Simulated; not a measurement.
The cost of calculations on CaZn2P2

The system is a periodic cell of composition CaZn2P2. A relaxation of cell and atoms at the r²SCAN+rVV10 level (10 atoms, 6×4×6 k mesh) took 3.2 min, on 4 threads of an Arm Neoverse V2. Every run below took under ten minutes.

Starting cell: 10 atoms, space group P-1, edges of 5.701, 7.453 and 6.098 Å, angles of 53.3°, 60.4° and 65°, 17.77 Å³ per atom. Relaxation of cell and atoms, computed with an electronic-structure code. Further output: fields on a grid. Settings: plane waves to 500 eV with PAW; a 6×4×6 k mesh; no spin polarisation. r²SCAN+rVV10 took 3.2 min on 4 threads of an Arm Neoverse V2. Result: relaxed volume 18.08 Å³/atom, gap 0.21 eV.

Starting cell: 10 atoms, space group P-1, edges of 5.830, 5.989 and 6.940 Å, angles of 66.4°, 69.3° and 60.9°, 19.03 Å³ per atom. Relaxation of cell and atoms, computed with an electronic-structure code. Settings: plane waves to 420 eV with PAW; a 4×4×4 k mesh; no spin polarisation. PBEsol took 5.2 min on 4 threads of an Arm Neoverse V2. Result: relaxed volume 17.77 Å³/atom, no gap.

The r²SCAN+rVV10 run was launched with:
    dft run input.yaml --threads 4 --pin off --max-ram 4608MiB --backend cpu --events-out ev --progress --plain --runs-dir out

Times are wall-clock times, each measured once on a host shared with other jobs, which makes it rough. The times of the program are those of a development build of December 2026. Gaps are read on the k mesh, which can miss the band edges. The results hold for the settings shown, and need not be converged.
